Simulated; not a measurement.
# How long does CCSD(T) take for CH4ClSi?

CH4ClSi has 7 atoms, and is taken here with a charge of −1 and with spin multiplicity 1. A run at the CCSD(T)/def2-TZVPPD level (204 basis functions) finished in 50 s, on 2 threads of an Arm Neoverse V1. Every run below took under a minute.

Neighbour distances: C–Cl 1.83 Å, Si–C 1.96 Å, Si–H 1.54 to 1.55 Å, C–H 1.09 Å. Single points, computed with an electronic-structure code. Settings: def2-TZVPPD (204 functions). Hardware for each run: 2 threads of an Arm Neoverse V1.

| Method | Energy (hartree) | Correlation energy (hartree) | HOMO–LUMO gap (eV) | Wall time | Notes |
| --- | --- | --- | --- | --- | --- |
| PBE-D4 | −789.85315 | – | – | 2.4 s |  |
| r²SCAN-D4 | −790.15783 | – | – | 4.8 s |  |
| B3LYP-D4 | −790.29544 | – | – | 3.4 s |  |
| PBE0-D4 | −789.92187 | – | 3.89 | 3.2 s |  |
| ωB97M-V | −790.16955 | – | – | 12 s |  |
| CCSD(T) | −789.21799 | −0.58078 | – | 50 s | 11 frozen orbitals |

At the same numerical settings on the same kind of machine, r²SCAN-D4 took about 2.0 times as long as PBE-D4, ωB97M-V about 4.9 times and CCSD(T) about 21 times.

The CCSD(T) run was launched with `dft run in.yaml --threads 2 --pin off --events-out ev --progress --plain --max-ram 4352MiB`.

Times are wall-clock times, each measured once on a host shared with other jobs, which makes it rough. The program was a development build of December 2026, and later builds may differ in speed. Unless noted, its times include a search for a lower state from other starts. The results hold for the settings shown, and need not be converged.
